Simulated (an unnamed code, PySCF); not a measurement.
# What r²SCAN and CCSD(T) cost for C7H8O

C7H8O (SMILES O=CC1=CCCC=C1) has 16 atoms, and is taken here as neutral and with spin multiplicity 1. A run at the CCSD(T)/def2-SVP level (152 basis functions) needed 86 s in the unnamed code, on 2 threads of an Arm Neoverse V1.

Neighbour distances: C–O 1.21 Å, C–C 1.34 to 1.53 Å, C–H 1.09 to 1.12 Å. Single points, run with the unnamed code. Each one ran with 2 threads of an Arm Neoverse V1.
- MP2 (def2-TZVPP, 360 functions; 8 frozen orbitals): 24 s; energy −346.03998 hartree, correlation energy −1.34795 hartree
- CCSD(T) (def2-SVP, 152 functions; 8 frozen orbitals): 86 s; energy −345.51703 hartree, correlation energy −1.20974 hartree

No cost ratio is given, since the runs differ in settings.

Another geometry was used too. Neighbour distances: C–O 1.21 Å, C–C 1.33 to 1.53 Å, C–H 1.08 to 1.11 Å. NMR calculation with field gradients, run with PySCF 2.14.0 (with in-house routines). Settings: pcSseg-1 (176 functions); density fitting; continuum solvent, acetone; CAM-B3LYP. Result: mean C shielding 67.3 ppm, mean H shielding 26.73 ppm, HOMO–LUMO gap 6.97 eV.

Neighbour distances: C–O 1.21 Å, C–C 1.33 to 1.53 Å, C–H 1.08 to 1.11 Å. Single point, computed with the unnamed code. Settings: def2-SVP (152 functions); no search from other starts. r²SCAN-D4 took 4.2 s on 2 threads of an Arm Neoverse V1. Result: energy −346.29175 hartree, HOMO–LUMO gap 3.29 eV.

The CCSD(T)/def2-SVP run was launched with `dft run input.yaml --threads 2 --pin off --max-ram 5220MiB --events-out events.jsonl --progress --plain --runs-dir runs`.

Times are wall-clock times, each measured once on a host shared with other jobs, which makes it rough. The times of the unnamed code are those of a development build of December 2026. Unless noted, its times include a search for a lower state from other starts. The results hold for the settings shown, and need not be converged.
